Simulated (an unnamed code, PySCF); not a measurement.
# C2H9FSSi2: results and run times by method

C2H9FSSi2 (SMILES F[SiH2]CCS[SiH3]) has 15 atoms, and is taken here as neutral and with spin multiplicity 1.

Neighbour distances include: Si–S 2.14 Å, Si–F 1.61 Å, C–S 1.83 Å, Si–C 1.90 Å. Single points, computed with the unnamed code. Each one ran with 4 threads of an Arm Neoverse V1.

| Method | Basis | Energy (hartree) | Wall time | Notes |
| --- | --- | --- | --- | --- |
| r²SCAN-D4 | def2-SVP (141 functions) | −1158.09836 | 2.1 s | no search from other starts |
| HF | STO-3G (51 functions) | −1142.52822 | 0.20 s |  |

No ratio is drawn from the two times, since the runs differ in settings.

Another geometry was used too. Neighbour distances include: Si–S 2.14 Å, Si–F 1.61 Å, C–S 1.84 Å, Si–C 1.90 Å. NMR calculation with field gradients, run with PySCF 2.14.0 (with in-house routines). Settings: pcSseg-1 (168 functions); density fitting; PBE0. Result: mean C shielding 159.0 ppm, mean H shielding 28.17 ppm, HOMO–LUMO gap 6.94 eV.

The r²SCAN-D4/def2-SVP run was launched with `dft run input.yaml --threads 4 --pin off --max-ram 7830MiB --events-out events.jsonl --progress --plain --runs-dir runs`.

Each time is the wall time of a single run on a host shared with other jobs, which makes it rough. The unnamed code was a development build of December 2026, and later builds may differ in speed. Unless noted, its times include a search for a lower state from other starts. Results belong to these settings; their convergence is not shown here.
